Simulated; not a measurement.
CH3ClSi2 at 6 levels of theory: results, times and hardware

CH3ClSi2 has 7 atoms, and is taken here as neutral and with spin multiplicity 1. A run at the CCSD(T)/def2-TZVPP level (199 basis functions) took 44 s, on 2 threads of an AMD EPYC 7B13 (Zen 3).

Neighbour distances: Si–Cl 2.05 Å, Si–Si 2.13 Å, Si–C 1.89 Å, C–H 1.09 Å. Single points, run with an electronic-structure code. Settings: def2-TZVPP (199 functions). Each run used 2 threads of an AMD EPYC 7B13 (Zen 3).

Method     Energy (hartree)  Correlation energy (hartree)  HOMO–LUMO gap (eV)  Wall time  Notes
PBE-D4     −1078.56759       –                             –                   2.0 s
r²SCAN-D4  −1078.98460       –                             –                   3.6 s
B3LYP-D4   −1079.15670       –                             –                   2.7 s
PBE0-D4    −1078.65127       –                             2.25                2.9 s
ωB97M-V    −1078.99879       –                             –                   10 s
CCSD(T)    −1077.61961       −0.67451                      –                   44 s       16 frozen orbitals

With matching settings and hardware, r²SCAN-D4 took about 1.8 times as long as PBE-D4, ωB97M-V about 5.1 times and CCSD(T) about 22 times.

The CCSD(T) run was launched with:
    dft run in.yaml --threads 2 --pin off --events-out ev --progress --plain --max-ram 4352MiB

Times are wall-clock times, each measured once on a shared host, where other jobs can slow it. The program was a development build of December 2026, and later builds may differ in speed. Unless noted, its times include a search for a lower state from other starts. Results belong to these settings; their convergence is not shown here.
